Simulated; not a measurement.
# Timings for CH9BOSi: PBE and B3LYP

CH9BOSi has 13 atoms, and is taken here as neutral and with spin multiplicity 1. A geometry optimisation at the B3LYP-D4/6-31G* level (82 basis functions) took 87 s, on 1 thread of an Arm Neoverse V1. Every run below took under five minutes.

Neighbour distances at the start include: Si–O 1.68 Å, B–O 1.38 Å, Si–H 1.48 to 1.49 Å, C–H 1.09 to 1.10 Å. No bond of normal length joins BSiH5O and CH4, which come within 2.22 Å. Geometry optimisation, computed with an electronic-structure code. Settings: 6-31G* (82 functions). B3LYP-D4 took 87 s on 1 thread of an Arm Neoverse V1. Result: energy −433.16653 hartree, dipole 1.21 D.

Neighbour distances at the start include: Si–O 1.70 Å, B–O 1.39 Å, Si–H 1.50 Å, C–H 1.11 Å. No bond of normal length joins BSiH5O and CH4, which come within 2.10 Å. Geometry optimisation, run with an electronic-structure code. Settings: def2-SVP (105 functions). PBE took 15 s on 2 threads of an AMD EPYC 9R45 (Zen 5). Result: energy −432.58084 hartree, dipole 1.39 D.

The B3LYP-D4/6-31G* run was launched with `dft run input.yaml --threads 1 --pin off --max-ram 2048MiB --backend cpu --events-out ev --progress --plain --runs-dir out`.

Times are wall-clock times, each measured once on a host shared with other jobs, which makes it rough. The times of the program are those of a development build of December 2026. Unless noted, its times include a search for a lower state from other starts. Results belong to these settings; their convergence is not shown here.
